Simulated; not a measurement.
# Al15GeN16: results and run times by method

The system is a supercell of composition Al15GeN16 with a charge of +1 per cell. A run at the HSE06 level (32 atoms, 1×1×1 shifted k mesh) finished in 11 s, on one NVIDIA H100 GPU and 2 threads of an AMD EPYC 7R13 (Zen 3), building on an earlier run.

Cell: 32 atoms, edges of 6.260, 6.260 and 10.035 Å, angles of 90°, 90° and 120°, 10.64 Å³ per atom. Single points with forces, computed with an electronic-structure code. Settings: a 1×1×1 shifted k mesh; no spin polarisation. Hardware for each run: one NVIDIA H100 GPU and 2 threads of an AMD EPYC 7R13 (Zen 3).

| Method | Basis | Gap (eV) | Largest force (eV/Å) | Wall time | Notes |
| --- | --- | --- | --- | --- | --- |
| PBE | PAW (an earlier set), 550 eV | 5.47 | 0.024 | 11 s |  |
| r²SCAN | PAW (an earlier set), 500 eV | 6.07 | 0.201 | 16 s |  |
| HSE06 | PAW (an earlier set), 420 eV | 7.00 | 0.272 | 11 s | started from an earlier run; also populations and analysis of states |

No ratio to PBE is drawn for r²SCAN or HSE06, since the runs differ in settings.

Times are wall-clock times, each measured once on a shared host, where other jobs can slow it. Other jobs may have used the GPU too. The times of the program are those of a development build of December 2026. Gaps lie between the cell's highest filled and lowest empty level on the k mesh. The 1×1×1 mesh is coarse, and a denser one would cost more. Results belong to these settings; their convergence is not shown here.
